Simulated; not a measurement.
# What PBEsol and HSE06 cost for GeSi3

The system is a crystal of composition GeSi3. A run at the HSE06 level (16 atoms, 3×3×3 k mesh) took 3.2 min, on 4 threads of an Arm Neoverse V1. Every run below took under five minutes.

Cell: 16 atoms, space group Cm, edges of 7.758, 7.759 and 7.758 Å, angles of 60°, 20.64 Å³ per atom. Single points with bands on a path, run with an electronic-structure code. Settings: no spin polarisation. Each run used 4 threads of an Arm Neoverse V1.

| Method | Basis | k mesh | Gap (eV) | Pressure (GPa) | Largest force (eV/Å) | Wall time | Notes |
| --- | --- | --- | --- | --- | --- | --- | --- |
| PBEsol | PAW, 420 eV | 3×3×3 | 0.40 | 0.0 | 0.010 | 10 s | also forces and stress |
| r²SCAN | PAW, 500 eV | 6×6×6 | 0.70 | 0.4 | 0.028 | 1.8 min | also forces, stress and fields on a grid |
| HSE06 | PAW, 420 eV | 3×3×3 | 1.07 | – | – | 3.2 min |  |

No ratio to PBEsol is drawn for r²SCAN or HSE06, since the runs differ in settings. The gap is 0.67 eV wider with HSE06 than with PBEsol.

The HSE06 run was launched with `dft run input.yaml --threads 4 --pin off --max-ram 10240MiB --backend cpu --events-out ev --progress --plain --runs-dir out`.

Each time is the wall time of a single run on a host shared with other jobs, which makes it rough. The times of the program are those of a development build of December 2026. Gaps are read on the k mesh, which can miss the band edges. Results belong to these settings; their convergence is not shown here.
